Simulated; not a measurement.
# C17H13F9O3S2: results and run times by method

C17H13F9O3S2 has 44 atoms, and is taken here with a charge of −1 and with spin multiplicity 2. A run at the PBE0-D4/def2-TZVP level (1051 basis functions) finished in 23 s, on one NVIDIA H100 GPU and 2 threads of an AMD EPYC 7R13 (Zen 3). Every run below took under five minutes.

Neighbour distances include: S–O 1.46 to 1.50 Å, C–S 1.78 to 1.87 Å, C–F 1.33 to 1.36 Å, C–C 1.40 to 1.55 Å. No bond of normal length joins C13H13S and C4F9O3S, which come within 2.38 Å. Single points, computed with an electronic-structure code. Settings: unrestricted; no search from other starts. Hardware for each run: one NVIDIA H100 GPU and 2 threads of an AMD EPYC 7R13 (Zen 3).
- PBE-D4 (def2-TZVP, 1051 functions; density fitting; started from an earlier run): 14 s; energy −2574.86660 hartree
- BHLYP-D4 (def2-TZVP, 1051 functions; density fitting; started from an earlier run): 18 s; energy −2576.21086 hartree
- PBE0-D4 (def2-TZVP, 1051 functions; density fitting): 23 s; energy −2574.93805 hartree
- PBE-QIDH (STO-3G, 176 functions; 39 frozen orbitals; also forces): 23 s; energy −2538.98425 hartree

No ratio to PBE-D4/def2-TZVP is drawn for BHLYP-D4/def2-TZVP, PBE0-D4/def2-TZVP or PBE-QIDH/STO-3G, because of different settings or a start from an earlier run. The highest filled level lies above zero in at least one run, where the extra charge is then held only by the finite basis. ⟨S²⟩ of the unrestricted determinant reaches 0.99, against 0.75 for a pure spin state.

The starting geometry is the same as above. Geometry optimisation, computed with an electronic-structure code. Settings: def2-SVP (507 functions); unrestricted; no search from other starts; density fitting. r²SCAN-D4 took 3.9 min on one NVIDIA H100 GPU and 2 threads of an AMD EPYC 7R13 (Zen 3). Result: energy −2573.74908 hartree.

The highest filled level lies above zero in at least one run, where the extra charge is then held only by the finite basis.

The PBE0-D4/def2-TZVP run was launched with `dft run in.yaml --threads 2 --pin off --events-out ev --progress --plain --max-ram 22528MiB --backend cuda --devices 0, --max-vram 18GiB`.

Times are wall-clock times, each measured once on a host shared with other jobs, which makes it rough. Other jobs may have used the GPU too. The program was a development build of December 2026, and later builds may differ in speed. Results belong to these settings; their convergence is not shown here.
